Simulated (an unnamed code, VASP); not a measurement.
The cost of calculations on CClF3

The system is a crystal of composition CClF3. A relaxation of cell and atoms at the r²SCAN+rVV10 level (10 atoms, 4×4×4 k mesh) finished in 64 s in the unnamed code, on 4 threads of an Arm Neoverse V2.

Starting cell: 10 atoms, space group I4/mcm, edges of 7.012 Å, angles of 103.8°, 103.8° and 121.5°, 25.65 Å³ per atom. Relaxation of cell and atoms, computed with the unnamed code. Settings: plane waves to 500 eV with PAW; a 4×4×4 k mesh; no spin polarisation. r²SCAN+rVV10 took 64 s on 4 threads of an Arm Neoverse V2. Result: relaxed volume 21.27 Å³/atom, gap 0.09 eV.

The cell is the same as at the start above. Single point with forces and stress, computed with VASP 6.6.1. Settings: plane waves to 600 eV with PAW (C, Cl, F); a 6×6×6 k mesh; no spin polarisation; PBEsol. Result: gap 0.08 eV, pressure −0.2 GPa, largest force 0.006 eV/Å.

The r²SCAN+rVV10 run was launched with:
    dft run input.yaml --threads 4 --pin off --max-ram 4608MiB --backend cpu --events-out ev --progress --plain --runs-dir out

Times are wall-clock times, each measured once on a shared host, where other jobs can slow it. The times of the unnamed code are those of a development build of December 2026. Gaps are read on the k mesh, which can miss the band edges. Results belong to these settings; their convergence is not shown here.
